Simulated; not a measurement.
# How long does CCSD(T) take for B5?

B5 has 5 atoms, and is taken here as neutral and with spin multiplicity 2. A run at the CCSD(T)/def2-TZVPP level (155 basis functions) needed 52 s, on 4 threads of an Arm Neoverse N1, building on an earlier run. Every run below took under a minute.

Neighbour distances: B–B 1.59 to 1.94 Å. Single points, run with an electronic-structure code. Settings: unrestricted; no search from other starts; started from an earlier run. Each one ran with 4 threads of an Arm Neoverse N1.

| Method | Basis | Energy (hartree) | Correlation energy (hartree) | Dipole (D) | Wall time | Notes |
| --- | --- | --- | --- | --- | --- | --- |
| PBE-D4 | def2-TZVP (155 functions) | −123.73592 | – | 1.37 | 3.3 s | also forces |
| r²SCAN-D4 | def2-TZVP (155 functions) | −123.84753 | – | – | 6.5 s |  |
| HF | def2-TZVP (155 functions) | −123.06933 | – | – | 3.3 s |  |
| LC-ωPBE | def2-TZVP (155 functions) | −123.77501 | – | – | 7.0 s |  |
| PBE0-D4 | def2-TZVP (155 functions) | −123.74944 | – | – | 3.6 s |  |
| CCSD(T) | def2-TZVPP (155 functions) | −123.56150 | −0.49217 | – | 52 s | 5 frozen orbitals |

No ratio to PBE-D4/def2-TZVP is drawn for the higher levels, since the runs differ in settings. ⟨S²⟩ of the unrestricted determinant reaches 1.49, against 0.75 for a pure spin state. The T1 diagnostic reaches 0.069, so coupled cluster is less dependable here than usual.

The CCSD(T)/def2-TZVPP run was launched with `dft run in.yaml --threads 4 --pin off --events-out ev --progress --plain --max-ram 3916MiB`.

Each time is the wall time of a single run on a shared host, where other jobs can slow it. The program was a development build of December 2026, and later builds may differ in speed. Results belong to these settings; their convergence is not shown here.
